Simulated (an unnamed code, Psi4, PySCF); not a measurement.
# How long does MP2 take for BHBrCl?

BHBrCl (SMILES ClBBr) has 4 atoms, and is taken here as neutral and with spin multiplicity 1. A run at the MP2/cc-pVTZ level (121 basis functions) finished in 3.9 s in Psi4, on 1 thread of an Intel Xeon Platinum 8581C (Emerald Rapids).

Neighbour distances: B–Br 1.90 Å, B–Cl 1.73 Å, B–H 1.19 Å. Single points, computed with Psi4 1.11.

| Method | Basis | Energy (hartree) | Correlation energy (hartree) | HOMO–LUMO gap (eV) | Dipole (D) | Wall time | Hardware | Notes |
| --- | --- | --- | --- | --- | --- | --- | --- | --- |
| BP86-D3(BJ) | heavy-aug-cc-pVTZ (169 functions) | −3060.26537 | – | 4.56 | 0.34 | 7.5 s | 1 thread, AMD EPYC 9R45 (Zen 5) | density fitting |
| HF | 6-31G* (66 functions) | −3056.91743 | – | 13.61 | 0.83 | 1.2 s | 1 thread, AMD EPYC 9R45 (Zen 5) |  |
| B3LYP | 6-31G* (71 functions) | −3059.59905 | – | 6.39 | 0.50 | 5.1 s | 1 thread, Intel Xeon Platinum 8581C (Emerald Rapids) | Cartesian functions |
| MP2 | cc-pVTZ (121 functions) | −3057.83893 | −0.51265 | – | – | 3.9 s | 1 thread, Intel Xeon Platinum 8581C (Emerald Rapids) | 15 frozen orbitals; density fitting; density fitting for correlation |
| CISD | cc-pVDZ (64 functions) | −3057.56311 | −0.33462 | – | – | 14 s | 1 thread, Intel Xeon 6975P-C (Granite Rapids) | 15 frozen orbitals |

No ratio to BP86-D3(BJ)/heavy-aug-cc-pVTZ is drawn for B3LYP/6-31G*, MP2/cc-pVTZ or CISD/cc-pVDZ, since the runs differ in hardware and settings.

The geometry is the same as above. Single points with forces, run with the unnamed code. Hardware for each run: 1 thread of an Arm Neoverse V2.

| Method | Basis | Energy (hartree) | Correlation energy (hartree) | HOMO–LUMO gap (eV) | Dipole (D) | Notes |
| --- | --- | --- | --- | --- | --- | --- |
| r²SCAN | aug-cc-pVDZ (95 functions) | −3059.79168 | – | 5.13 | 0.45 |  |
| HF | def2-SVP (69 functions) | −3056.77408 | – | 13.52 | 0.70 |  |
| PBE0 | def2-SVP (69 functions) | −3058.91318 | – | 6.81 | 0.36 |  |
| MP2 | def2-SVP (69 functions) | −3057.22217 | −0.44809 | – | – | 15 frozen orbitals |

The geometry is the same as above. Single points with forces, run with PySCF 2.14.0. Hardware for each run: 1 thread of an Intel Xeon at 2.7 GHz.

| Method | Basis | Energy (hartree) | Correlation energy (hartree) | HOMO–LUMO gap (eV) | Dipole (D) | Notes |
| --- | --- | --- | --- | --- | --- | --- |
| r²SCAN | aug-cc-pVDZ (95 functions) | −3059.79168 | – | 5.13 | 0.44 |  |
| HF | def2-SVP (69 functions) | −3056.77408 | – | 13.52 | 0.70 |  |
| PBE0 | def2-SVP (69 functions) | −3058.91318 | – | 6.81 | 0.36 |  |
| MP2 | def2-SVP (69 functions) | −3057.22217 | −0.44809 | – | – | 15 frozen orbitals |

The MP2/cc-pVTZ run was launched with `python bbrclh_ase.py`.

Times are wall-clock times, each measured once on a shared host, where other jobs can slow it. The unnamed code was a development build of December 2026. The results hold for the settings shown, and need not be converged.
